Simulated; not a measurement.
CH3NZn: results and run times by method

CH3NZn has 6 atoms, and is taken here as neutral and with spin multiplicity 1. A run at the CCSD(T)/def2-TZVPP level (168 basis functions) finished in 48 s, on 2 threads of an Arm Neoverse V1. Every run below took under a minute.

Neighbour distances: Zn–C 2.34 Å, C–N 1.31 Å, N–H 1.01 Å, C–H 1.11 Å. Single points, run with an electronic-structure code. Settings: def2-TZVPP (168 functions). Hardware for each run: 2 threads of an Arm Neoverse V1.

Method     Energy (hartree)  Correlation energy (hartree)  HOMO–LUMO gap (eV)  Wall time  Notes
PBE-D4     −1873.63590       –                             –                   2.2 s
r²SCAN-D4  −1873.93937       –                             –                   4.4 s
B3LYP-D4   −1874.08016       –                             –                   3.0 s
PBE0-D4    −1873.65122       –                             3.53                2.8 s
ωB97M-V    −1873.87017       –                             –                   10 s
CCSD(T)    −1872.69027       −0.87327                      –                   48 s       11 frozen orbitals

With matching settings and hardware, r²SCAN-D4 took about 2.0 times as long as PBE-D4, ωB97M-V about 4.6 times and CCSD(T) about 22 times.

The CCSD(T) run was launched with:
    dft run in.yaml --threads 2 --pin off --events-out ev --progress --plain --max-ram 4352MiB

Times are wall-clock times, each measured once on a host shared with other jobs, which makes it rough. The program was a development build of December 2026, and later builds may differ in speed. Unless noted, its times include a search for a lower state from other starts. Results belong to these settings; their convergence is not shown here.
